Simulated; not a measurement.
How long does CCSD(T) take for ZnSeO?

ZnSeO (SMILES [O]1[Zn][Se]1) has 3 atoms, and is taken here as neutral and with spin multiplicity 1. A run at the CCSD(T)/def2-TZVPP level (143 basis functions) needed 3.8 min, on 2 threads of an Intel Xeon at 2.5 GHz (Skylake/Cascade Lake).

Neighbour distances: Zn–Se 2.33 Å, Se–O 1.85 Å, Zn–O 1.93 Å. Single points, computed with an electronic-structure code. Each one ran with 2 threads of an Intel Xeon at 2.5 GHz (Skylake/Cascade Lake).

Method   Basis                       Energy (hartree)  Correlation energy (hartree)  HOMO–LUMO gap (eV)  Dipole (D)  Wall time  Notes
PBE0     def2-TZVPD (148 functions)  −4255.50433       –                             1.22                4.17        28 s       also forces
CCSD(T)  def2-TZVPP (143 functions)  −4253.72811       −1.29090                      –                   –           3.8 min    15 frozen orbitals

No cost ratio is given, since the runs differ in settings.

Another geometry was used too. Neighbour distances: Zn–Se 2.22 Å, Se–O 1.99 Å, Zn–O 1.79 Å. Single point, run with an electronic-structure code. Settings: def2-SVP (77 functions); no search from other starts. r²SCAN-D4 took 6.6 s on 2 threads of an Intel Xeon at 2.5 GHz (Skylake/Cascade Lake). Result: energy −4255.40818 hartree.

The CCSD(T)/def2-TZVPP run was launched with:
    dft run input.yaml --threads 2 --pin off --max-ram 4350MiB --events-out events.jsonl --progress --plain --runs-dir runs

Times are wall-clock times, each measured once on a host shared with other jobs, which makes it rough. The times of the program are those of a development build of December 2026. Unless noted, its times include a search for a lower state from other starts. Results belong to these settings; their convergence is not shown here.
